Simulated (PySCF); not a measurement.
# What LDA and PBE0 cost for C5H11FGe

C5H11FGe (SMILES FC1CC[CH]([GeH3])C1) has 18 atoms, and is taken here as neutral and with spin multiplicity 1. An NMR calculation at the PBE0/pcSseg-1 level (198 basis functions) needed 26 s in PySCF, on 1 thread of an AMD EPYC 9R14 (Zen 4).

Neighbour distances include: Ge–C 1.97 Å, C–F 1.39 Å, C–C 1.53 to 1.54 Å, Ge–H 1.49 to 1.50 Å. NMR calculations, computed with PySCF 2.14.0 (with in-house routines). Settings: density fitting. Each one ran with 1 thread of an AMD EPYC 9R14 (Zen 4).

| Method | Basis | Mean C shielding (ppm) | Mean H shielding (ppm) | HOMO–LUMO gap (eV) | Wall time | Notes |
| --- | --- | --- | --- | --- | --- | --- |
| LDA | 6-31G (103 functions) | 149.1 | 29.62 | 6.97 | 17 s | also field gradients |
| BP86 | pcSseg-1 (198 functions) | 131.1 | 28.94 | 7.21 | 20 s | continuum solvent, acetonitrile |
| PBE0 | pcSseg-1 (198 functions) | 138.6 | 29.12 | 9.18 | 26 s | also field gradients |

No ratio to LDA/6-31G is drawn for PBE0/pcSseg-1, since the runs differ in settings.

Each time is the wall time of a single run on a host shared with other jobs, which makes it rough. Results belong to these settings; their convergence is not shown here.
